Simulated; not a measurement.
# What PBE and r²SCAN cost for Na2AgAs

The system is a crystal of composition Na2AgAs. A relaxation of cell and atoms at the r²SCAN level (8 atoms, 6×6×6 k mesh) finished in 88 s, on 1 thread of an Intel Xeon 6975P-C (Granite Rapids). Every run below took under five minutes.

Starting cell: 8 atoms, space group Cmcm, edges of 5.729, 5.729 and 5.597 Å, angles of 90°, 90° and 80.3°, 22.63 Å³ per atom. Relaxations of cell and atoms, computed with an electronic-structure code. Settings: a 6×6×6 k mesh; no spin polarisation.

| Method | Basis | Relaxed volume (Å³/atom) | Gap (eV) | Wall time | Hardware |
| --- | --- | --- | --- | --- | --- |
| PBE | PAW, 420 eV | 23.43 | 0.72 | 2.4 min | 1 thread, Arm Neoverse V1 |
| r²SCAN | PAW, 500 eV | 22.68 | 1.03 | 88 s | 1 thread, Intel Xeon 6975P-C (Granite Rapids) |

No ratio is drawn from the two times, since the runs differ in hardware and settings.

The r²SCAN run was launched with `dft run input.yaml --threads 1 --pin off --max-ram 2560MiB --backend cpu --events-out ev --progress --plain --runs-dir out`.

Each time is the wall time of a single run on a host shared with other jobs, which makes it rough. The times of the program are those of a development build of December 2026. Gaps are read on the k mesh, which can miss the band edges. Results belong to these settings; their convergence is not shown here.
